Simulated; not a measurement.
# CH2BeSi: results and run times by method

CH2BeSi (SMILES [BeH-]1[CH]=[Si+]1) has 5 atoms, and is taken here as neutral and with spin multiplicity 1. A run at the r²SCAN-D4/def2-SVP level (51 basis functions) finished in 1.9 s, on 1 thread of an Intel Xeon at 2.5 GHz (Skylake/Cascade Lake). Every run below took under ten seconds.

Neighbour distances include: Si–C 1.75 Å, Be–Si 2.52 Å, Be–C 1.66 Å, C–H 1.08 Å. Single points, computed with an electronic-structure code. Each one ran with 1 thread of an Intel Xeon at 2.5 GHz (Skylake/Cascade Lake).

| Method | Basis | Energy (hartree) | Wall time | Notes |
| --- | --- | --- | --- | --- |
| r²SCAN-D4 | def2-SVP (51 functions) | −343.25271 | 1.9 s | no search from other starts |
| HF | STO-3G (21 functions) | −338.49799 | 0.25 s |  |

No cost ratio is given, since the runs differ in settings.

The r²SCAN-D4/def2-SVP run was launched with `dft run input.yaml --threads 1 --pin off --max-ram 2610MiB --events-out events.jsonl --progress --plain --runs-dir runs`.

Times are wall-clock times, each measured once on a shared host, where other jobs can slow it. The program was a development build of December 2026, and later builds may differ in speed. Unless noted, its times include a search for a lower state from other starts. Results belong to these settings; their convergence is not shown here.
